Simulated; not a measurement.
# C4H10B: results and run times by method

C4H10B (SMILES C[B+]CCC) has 15 atoms, and is taken here with a charge of +1 and with spin multiplicity 3, which need not be its ground state. A run at the PBE0/def2-SVPD level (180 basis functions) took 13 s, on 2 threads of an Intel Xeon 6975P-C (Granite Rapids).

Neighbour distances: C–C 1.52 to 1.56 Å, B–C 1.48 Å, C–H 1.10 to 1.11 Å. Single point, computed with an electronic-structure code. Settings: def2-SVPD (180 functions); unrestricted. PBE0 took 13 s on 2 threads of an Intel Xeon 6975P-C (Granite Rapids). Result: energy −182.44095 hartree.

Another geometry was used too. Neighbour distances: C–C 1.52 to 1.57 Å, B–C 1.47 Å, C–H 1.09 to 1.10 Å. Single point, run with an electronic-structure code. Settings: def2-SVP (120 functions); unrestricted; no search from other starts. r²SCAN-D4 took 3.0 s on 2 threads of an Intel Xeon 6975P-C (Granite Rapids). Result: energy −182.54400 hartree.

The PBE0/def2-SVPD run was launched with `dft run input.yaml --threads 2 --pin off --max-ram 4350MiB --events-out events.jsonl --progress --plain --runs-dir runs`.

Each time is the wall time of a single run on a shared host, where other jobs can slow it. The times of the program are those of a development build of December 2026. Unless noted, its times include a search for a lower state from other starts. The results hold for the settings shown, and need not be converged.
